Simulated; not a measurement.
BGe2H4: results and run times by method

BGe2H4 (SMILES [BH2][GeH]=[GeH]) has 7 atoms, and is taken here as neutral and with spin multiplicity 2. A run at the r²SCAN-D4/def2-SVP level (98 basis functions) finished in 5.4 s, on 2 threads of an Arm Neoverse V2. Every run below took under ten seconds.

Neighbour distances: Ge–Ge 2.43 Å, B–Ge 1.99 Å, Ge–H 1.57 to 1.61 Å, B–H 1.17 Å. Single points, computed with an electronic-structure code. Settings: unrestricted. Each one ran with 2 threads of an Arm Neoverse V2.

Method     Basis                    Energy (hartree)  Wall time  Notes
r²SCAN-D4  def2-SVP (98 functions)  −4180.59567       5.4 s      no search from other starts
HF         STO-3G (45 functions)    −4130.10705       1.5 s

No ratio is drawn from the two times, since the runs differ in settings. ⟨S²⟩ of the unrestricted determinant reaches 0.91, against 0.75 for a pure spin state.

The r²SCAN-D4/def2-SVP run was launched with:
    dft run input.yaml --threads 2 --pin off --max-ram 4350MiB --events-out events.jsonl --progress --plain --runs-dir runs

Times are wall-clock times, each measured once on a shared host, where other jobs can slow it. The program was a development build of December 2026, and later builds may differ in speed. Unless noted, its times include a search for a lower state from other starts. The results hold for the settings shown, and need not be converged.
